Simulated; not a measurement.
# BGeH2O: results and run times by method

BGeH2O (SMILES B[O+]=[Ge]) has 5 atoms, and is taken here with a charge of +1 and with spin multiplicity 3, which need not be its ground state. A run at the PBE0/def2-TZVPD level (149 basis functions) finished in 6.3 s, on 2 threads of an Intel Xeon 6975P-C (Granite Rapids).

Neighbour distances: Ge–O 1.68 Å, B–O 1.40 Å, B–H 1.19 Å. Single point, run with an electronic-structure code. Settings: def2-TZVPD (149 functions); unrestricted. PBE0 took 6.3 s on 2 threads of an Intel Xeon 6975P-C (Granite Rapids). Result: energy −2177.53813 hartree.

Another geometry was used too. Neighbour distances: Ge–O 1.64 Å, B–O 1.38 Å, B–H 1.17 Å. Single point, computed with an electronic-structure code. Settings: def2-SVP (70 functions); unrestricted; no search from other starts. r²SCAN-D4 took 0.90 s on 2 threads of an Intel Xeon 6975P-C (Granite Rapids). Result: energy −2177.47465 hartree.

The PBE0/def2-TZVPD run was launched with `dft run input.yaml --threads 2 --pin off --max-ram 4350MiB --events-out events.jsonl --progress --plain --runs-dir runs`.

Times are wall-clock times, each measured once on a shared host, where other jobs can slow it. The program was a development build of December 2026, and later builds may differ in speed. Unless noted, its times include a search for a lower state from other starts. Results belong to these settings; their convergence is not shown here.
